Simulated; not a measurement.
# How long does CCSD(T) take for CH8B2Si2?

CH8B2Si2 (SMILES B1C[SiH2]B[SiH2]1) has 13 atoms, and is taken here as neutral and with spin multiplicity 1. A run at the CCSD(T)/def2-TZVPP level (289 basis functions) took 2.8 min, on 4 threads of an Arm Neoverse V1. Every run below took under five minutes.

Neighbour distances include: Si–C 1.90 Å, B–Si 2.00 to 2.03 Å, B–C 1.55 Å, Si–H 1.49 to 1.51 Å. Single points, run with an electronic-structure code. Hardware for each run: 4 threads of an Arm Neoverse V1.

| Method | Basis | Energy (hartree) | Correlation energy (hartree) | HOMO–LUMO gap (eV) | Dipole (D) | Wall time | Notes |
| --- | --- | --- | --- | --- | --- | --- | --- |
| PBE-D4 | def2-TZVPP (289 functions) | −671.14195 | – | 2.57 | 1.00 | 3.4 s | also forces |
| r²SCAN-D4 | def2-TZVPP (289 functions) | −671.47080 | – | 3.05 | 1.02 | 6.5 s | also forces |
| B3LYP-D4 | def2-TZVPP (289 functions) | −671.66009 | – | 4.27 | 1.04 | 6.5 s | also forces |
| PBE0-D4 | def2-TZVPP (289 functions) | −671.22541 | – | 4.62 | – | 3.9 s |  |
| ωB97X-V | def2-TZVPP (289 functions) | −671.47499 | – | 9.09 | – | 11 s |  |
| B2PLYP | def2-TZVPP (289 functions) | −671.24053 | – | – | – | 8.0 s | 13 frozen orbitals |
| MP2 | def2-QZVPP (551 functions) | −670.41614 | −0.64786 | – | – | 31 s | 13 frozen orbitals |
| CCSD(T) | def2-TZVPP (289 functions) | −670.45481 | −0.70806 | – | – | 2.8 min | 13 frozen orbitals |

At the same numerical settings on the same kind of machine, r²SCAN-D4/def2-TZVPP took about 1.9 times as long as PBE-D4/def2-TZVPP, and B3LYP-D4/def2-TZVPP about 1.9 times. No ratio to PBE-D4/def2-TZVPP is drawn for the other higher levels, since the runs differ in settings.

The CCSD(T)/def2-TZVPP run was launched with `dft run in.yaml --threads 4 --pin off --events-out ev --progress --plain --max-ram 10444MiB`.

Each time is the wall time of a single run on a host shared with other jobs, which makes it rough. The times of the program are those of a development build of December 2026. Unless noted, its times include a search for a lower state from other starts. The results hold for the settings shown, and need not be converged.
